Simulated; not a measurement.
# Timings for NaSr3C2: PBE and r²SCAN

The system is a periodic cell of composition NaSr3C2. A run at the r²SCAN level (6 atoms, 8×4×6 k mesh) took 56 s, on 1 thread of an Intel Xeon Platinum 8488C (Sapphire Rapids). Every run below took under a minute.

Starting cell: 6 atoms, space group P1, edges of 3.941, 4.528 and 10.092 Å, angles of 91.7°, 94.4° and 99.6°, 29.48 Å³ per atom. Relaxation of cell and atoms, run with an electronic-structure code. Settings: plane waves to 420 eV with PAW; a 4×4×2 k mesh; no spin polarisation. PBE took 45 s on 1 thread of an Intel Xeon Platinum 8488C (Sapphire Rapids). Result: relaxed volume 30.37 Å³/atom, no gap.

Another cell: 6 atoms, space group Pm, edges of 3.776, 8.174 and 6.445 Å, angles of 90°, 105.6° and 90°, 31.94 Å³ per atom. Single point with forces and stress, computed with an electronic-structure code. Settings: plane waves to 500 eV with PAW; an 8×4×6 k mesh; no spin polarisation. r²SCAN took 56 s on 1 thread of an Intel Xeon Platinum 8488C (Sapphire Rapids). Result: no gap, pressure −0.2 GPa, largest force 0.452 eV/Å.

The r²SCAN run was launched with `dft run input.yaml --threads 1 --pin off --max-ram 2560MiB --backend cpu --events-out ev --progress --plain --runs-dir out`.

Times are wall-clock times, each measured once on a shared host, where other jobs can slow it. The times of the program are those of a development build of December 2026. Results belong to these settings; their convergence is not shown here.
